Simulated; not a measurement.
# How long does CCSD(T) take for CH2OSe?

CH2OSe has 5 atoms, and is taken here as neutral and with spin multiplicity 1. A run at the CCSD(T)/def2-TZVPP level (138 basis functions) finished in 19 s, on 2 threads of an Arm Neoverse V2.

Neighbour distances: Se–O 1.63 Å, C–Se 1.73 Å, Se–H 1.48 Å, C–H 1.10 Å. Single points, run with an electronic-structure code. Settings: def2-TZVPP (138 functions). Each run used 2 threads of an Arm Neoverse V2.
- PBE-D4: 1.2 s; energy −2515.46151 hartree
- r²SCAN-D4: 2.2 s; energy −2515.86679 hartree
- B3LYP-D4: 1.4 s; energy −2515.97068 hartree
- PBE0-D4: 1.3 s; energy −2515.51802 hartree, HOMO–LUMO gap 5.34 eV
- ωB97M-V: 5.0 s; energy −2515.74529 hartree
- CCSD(T) (11 frozen orbitals): 19 s; energy −2514.28674 hartree, correlation energy −0.73795 hartree

With matching settings and hardware, r²SCAN-D4 took about 1.9 times as long as PBE-D4, ωB97M-V about 4.3 times and CCSD(T) about 16 times.

The CCSD(T) run was launched with `dft run in.yaml --threads 2 --pin off --events-out ev --progress --plain --max-ram 4352MiB`.

Each time is the wall time of a single run on a host shared with other jobs, which makes it rough. The program was a development build of December 2026, and later builds may differ in speed. Unless noted, its times include a search for a lower state from other starts. The results hold for the settings shown, and need not be converged.
